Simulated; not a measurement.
# Cd48S49: results and run times by method

The system is a supercell of composition Cd48S49 with a charge of −2 per cell. A run at the HSE06 level (97 atoms, 1×1×1 shifted k mesh) took 96 s, on one NVIDIA GB200 GPU and 8 threads of an Arm Neoverse V2.

Cell: 97 atoms, edges of 12.371, 14.284 and 13.421 Å, angles of 90°, 24.45 Å³ per atom. Single point with forces, populations and analysis of states, computed with an electronic-structure code. Settings: plane waves to 420 eV with PAW; a 1×1×1 shifted k mesh; no spin polarisation; symmetry off. HSE06 took 96 s on one NVIDIA GB200 GPU and 8 threads of an Arm Neoverse V2. Result: gap 2.01 eV, largest force 0.097 eV/Å.

Starting cell: 97 atoms, edges of 12.371, 14.284 and 13.421 Å, angles of 90°, 24.45 Å³ per atom. Its atoms' positions may differ from those above. Relaxation of the atoms, computed with an electronic-structure code. Further output: populations. Settings: plane waves to 420 eV with PAW; a 1×1×1 shifted k mesh; no spin polarisation; symmetry off. PBEsol took 8.4 s on one NVIDIA GB200 GPU and 8 threads of an Arm Neoverse V2. Result: gap 1.09 eV.

The HSE06 run was launched with `dft run in.yaml --threads 8 --pin off --max-ram 118750MiB --runs-dir r --events-out ev --progress --plain --backend cuda --devices 0, --max-vram 170GiB`.

Times are wall-clock times, each measured once on a shared host, where other jobs can slow it. Other jobs may have used the GPU too. The program was a development build of December 2026, and later builds may differ in speed. Gaps lie between the cell's highest filled and lowest empty level on the k mesh. Results belong to these settings; their convergence is not shown here.
